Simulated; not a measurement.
# BHOCl3: results and run times by method

BHOCl3 (SMILES ClB(Cl)Cl.[OH-]) has 6 atoms, and is taken here with a charge of −1 and with spin multiplicity 1. A run at the CCSD(T)/def2-TZVPPD level (247 basis functions) needed 4.4 min, on 4 threads of an Arm Neoverse N1. Every run below took under five minutes.

Neighbour distances: B–Cl 1.86 to 1.91 Å, O–H 0.96 Å. No bond of normal length joins HO and BCl3, which come within 2.80 Å. Single points, run with an electronic-structure code. Settings: def2-TZVPPD (247 functions). Hardware for each run: 4 threads of an Arm Neoverse N1.

| Method | Energy (hartree) | Correlation energy (hartree) | HOMO–LUMO gap (eV) | Wall time | Notes |
| --- | --- | --- | --- | --- | --- |
| PBE-D4 | −1480.80085 | – | – | 4.7 s |  |
| r²SCAN-D4 | −1481.32236 | – | – | 8.5 s |  |
| B3LYP-D4 | −1481.52196 | – | – | 6.5 s |  |
| PBE0-D4 | −1480.89307 | – | 3.49 | 6.5 s |  |
| ωB97M-V | −1481.35950 | – | – | 16 s |  |
| CCSD(T) | −1479.80459 | −1.05071 | – | 4.4 min | 17 frozen orbitals |

On like hardware and at like settings, r²SCAN-D4 took about 1.8 times as long as PBE-D4, ωB97M-V about 3.3 times and CCSD(T) about 56 times.

The CCSD(T) run was launched with `dft run in.yaml --threads 4 --pin off --events-out ev --progress --plain --max-ram 9574MiB`.

Times are wall-clock times, each measured once on a shared host, where other jobs can slow it. The times of the program are those of a development build of December 2026. Unless noted, its times include a search for a lower state from other starts. Results belong to these settings; their convergence is not shown here.
